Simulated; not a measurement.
# CH3FMoO2S: results and run times by method

CH3FMoO2S has 9 atoms, and is taken here with a charge of +1 and with spin multiplicity 2. A run at the PBE0/def2-SVPD level (174 basis functions) took 16 s, on 2 threads of an Arm Neoverse V2. Every run below took under a minute.

Neighbour distances include: Mo–S 2.11 Å, Mo–F 1.85 Å, Mo–O 1.67 to 1.82 Å, C–O 1.40 Å. Single point, run with an electronic-structure code. Settings: def2-SVPD (174 functions); unrestricted; core potential. PBE0 took 16 s on 2 threads of an Arm Neoverse V2. Result: energy −755.60813 hartree.

Another geometry was used too. Neighbour distances include: Mo–S 2.11 Å, Mo–F 1.85 Å, Mo–O 1.67 to 1.83 Å, C–O 1.41 Å. Single point with forces, run with an electronic-structure code. Settings: def2-mTZVPP (166 functions); unrestricted; core potential. SVWN5 took 7.5 s on 4 threads of an Arm Neoverse V1. Result: energy −753.01491 hartree.

The PBE0/def2-SVPD run was launched with `dft run input.yaml --threads 2 --pin off --max-ram 5220MiB --events-out events.jsonl --progress --plain --runs-dir runs`.

Times are wall-clock times, each measured once on a host shared with other jobs, which makes it rough. The times of the program are those of a development build of December 2026. Unless noted, its times include a search for a lower state from other starts. Results belong to these settings; their convergence is not shown here.
